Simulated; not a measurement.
# The cost of calculations on C2H4

C2H4 has 6 atoms, and is taken here with a charge of +2 and with spin multiplicity 1. A run at the full CI/STO-3G level (14 basis functions) finished in 2.7 s, on 1 thread of an Arm Neoverse V1. Every run below took under a minute.

Neighbour distances: C–C 1.31 Å, C–H 1.10 Å. Single points, run with an electronic-structure code. Settings: STO-3G (14 functions). Each one ran with 1 thread of an Arm Neoverse V1.

| Method | Energy (hartree) | Correlation energy (hartree) | Wall time | Notes |
| --- | --- | --- | --- | --- |
| PBE | −76.41859 | – | 0.79 s |  |
| revPBE | −76.51663 | – | 0.79 s |  |
| r²SCAN | −76.48378 | – | 1.9 s |  |
| HF | −76.08743 | – | 0.08 s |  |
| B3LYP | −76.53472 | – | 0.83 s |  |
| PBE0 | −76.43951 | – | 0.79 s |  |
| ωB97M-V | −76.52165 | – | 14 s |  |
| B2PLYP | −76.41204 | – | 1.0 s | 2 frozen orbitals |
| MP2 | −76.16468 | −0.07725 | 0.08 s | 2 frozen orbitals |
| RPA@PBE | −76.26286 | −0.20005 | 1.2 s | 2 frozen orbitals |
| CCSD(T) | −76.19516 | −0.10773 | 0.12 s | 2 frozen orbitals |
| CCSDT | −76.19579 | −0.10837 | 0.22 s | 2 frozen orbitals |
| CCSDT(Q) | −76.19585 | −0.10843 | 0.24 s | 2 frozen orbitals |
| CCSDTQ | −76.19585 | −0.10842 | 2.1 s | 2 frozen orbitals |
| full CI | −76.19585 | – | 2.7 s | 2 frozen orbitals |

With matching settings and hardware, B2PLYP took about 0.56 times as long as r²SCAN, RPA@PBE about 0.63 times and full CI about 1.5 times. A ratio under one can come from fewer iterations or a quieter host. No ratio to r²SCAN is drawn for some of the others, because of different settings or a very short run. CCSDTQ lies 0.69 millihartree below CCSD(T).

The full CI run was launched with `dft run in.yaml --threads 1 --pin off --max-ram 2610MiB --events-out events.jsonl --progress --plain --runs-dir runs`.

Times are wall-clock times, each measured once on a shared host, where other jobs can slow it. The program was a development build of December 2026, and later builds may differ in speed. Unless noted, its times include a search for a lower state from other starts. Results belong to these settings; their convergence is not shown here.
